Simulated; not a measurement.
# The cost of calculations on Ba16Ti16O47

The system is a supercell of composition Ba16Ti16O47 with a charge of +2 per cell. A run at the HSE06 level (79 atoms, 1×1×1 k mesh) needed 11 s, on one NVIDIA H100 GPU and 4 threads of an AMD EPYC 7R13 (Zen 3).

Cell: 79 atoms, edges of 11.587, 11.587 and 11.270 Å, angles of 60.9°, 60.9° and 58.2°, 13.52 Å³ per atom. Single points with forces, computed with an electronic-structure code. Settings: no spin polarisation. Each run used one NVIDIA H100 GPU and 4 threads of an AMD EPYC 7R13 (Zen 3).
- PBE (plane waves to 420 eV with PAW (an earlier set); 1×1×1 shifted mesh): 2.3 s; gap 2.42 eV, largest force 0.084 eV/Å
- r²SCAN (plane waves to 500 eV with PAW (an earlier set); 1×1×1 mesh): 2.4 s; gap 2.63 eV, largest force 0.143 eV/Å
- HSE06 (plane waves to 420 eV with PAW (an earlier set); 1×1×1 mesh): 11 s; gap 3.77 eV, largest force 0.499 eV/Å

No ratio to PBE is drawn for r²SCAN or HSE06, since the runs differ in settings.

Times are wall-clock times, each measured once on a host shared with other jobs, which makes it rough. Other jobs may have used the GPU too. The program was a development build of December 2026, and later builds may differ in speed. Gaps lie between the cell's highest filled and lowest empty level on the k mesh. Results belong to these settings; their convergence is not shown here.
